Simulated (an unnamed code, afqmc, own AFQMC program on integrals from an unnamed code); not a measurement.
# CH3N: results and run times by method

CH3N has 5 atoms, and is taken here with a charge of +1 and with spin multiplicity 4, which need not be its ground state. A run at the CCSD(T)/def2-QZVPP level (204 basis functions) took 31 s in the unnamed code, on 4 threads of an Intel Xeon Platinum 8259CL (Cascade Lake).

Neighbour distances: C–N 1.40 Å, C–H 1.10 Å. Single points, computed with the unnamed code.

| Method | Basis | Energy (hartree) | Correlation energy (hartree) | Wall time | Hardware | Notes |
| --- | --- | --- | --- | --- | --- | --- |
| LDA | cc-pVDZ (43 functions) | −93.24797 | – | 0.33 s | 1 thread, Intel Xeon at 2.6 GHz | unrestricted |
| PBE | cc-pVDZ (43 functions) | −93.97898 | – | 0.72 s | 1 thread, Intel Xeon at 2.6 GHz | unrestricted |
| r²SCAN | cc-pVDZ (43 functions) | −94.05785 | – | 1.2 s | 1 thread, Intel Xeon at 2.6 GHz | unrestricted |
| HF | cc-pVDZ (43 functions) | −93.61451 | – | 0.21 s | 1 thread, Intel Xeon at 2.6 GHz | unrestricted |
| B3LYP | cc-pVDZ (43 functions) | −94.10165 | – | 0.72 s | 1 thread, Intel Xeon at 2.6 GHz | unrestricted |
| PBE0 | cc-pVDZ (43 functions) | −93.99385 | – | 0.72 s | 1 thread, Intel Xeon at 2.6 GHz | unrestricted |
| ωB97M-V | cc-pVDZ (43 functions) | −94.05305 | – | 2.3 s | 1 thread, Intel Xeon at 2.6 GHz | unrestricted |
| B2PLYP | cc-pVDZ (43 functions) | −94.00504 | – | 0.87 s | 1 thread, Intel Xeon at 2.6 GHz | 2 frozen orbitals; unrestricted |
| MP2 | cc-pVDZ (43 functions) | −93.81978 | −0.21054 | 0.57 s | 1 thread, Intel Xeon at 2.6 GHz | 2 frozen orbitals; restricted open-shell |
| RPA@PBE | cc-pVDZ (43 functions) | −93.98705 | −0.40313 | 1.1 s | 1 thread, Intel Xeon at 2.6 GHz | 2 frozen orbitals; unrestricted |
| CCSD(T) | cc-pVDZ (43 functions) | −93.86141 | −0.24690 | 1.7 s | 1 thread, Intel Xeon at 2.6 GHz | 2 frozen orbitals; unrestricted |
| CCSD(T) | def2-TZVPP (104 functions) | −93.94158 | −0.30013 | 11 s | 1 × NVIDIA H100 + 1 thread, AMD EPYC 7R13 (Zen 3) | 2 frozen orbitals; unrestricted |
| CCSD(T) | def2-QZVPP (204 functions) | −93.96232 | −0.31667 | 31 s | 4 threads, Intel Xeon Platinum 8259CL (Cascade Lake) | 2 frozen orbitals; unrestricted |
| CCSDT(Q) | cc-pVDZ (43 functions) | −93.86254 | −0.24803 | 22 s | 1 thread, Intel Xeon at 2.6 GHz | 2 frozen orbitals; unrestricted |

No ratio to PBE/cc-pVDZ is drawn for the higher levels, because of different hardware or settings or searches for a lower state. CCSDT(Q)/cc-pVDZ lies 1.13 millihartree below CCSD(T)/cc-pVDZ.

The geometry is the same as above. Single point, computed with afqmc (an in-house AFQMC program). Settings: cc-pVDZ (43 functions); unrestricted; 11 correlated electrons; integrals made beforehand. AFQMC/CISD (phaseless, with the CISD trial state; statistical error 0.38 millihartree) result: energy −93.86255 hartree.

The CCSD(T)/def2-QZVPP run was launched with `dft run in.yaml --threads 4 --pin off --events-out ev --progress --plain --max-ram 9574MiB`.

Each time is the wall time of a single run on a shared host, where other jobs can slow it. Other jobs may have used the GPU too. The unnamed code was a development build of December 2026, and later builds may differ in speed. Unless noted, its times include a search for a lower state from other starts. The results hold for the settings shown, and need not be converged.
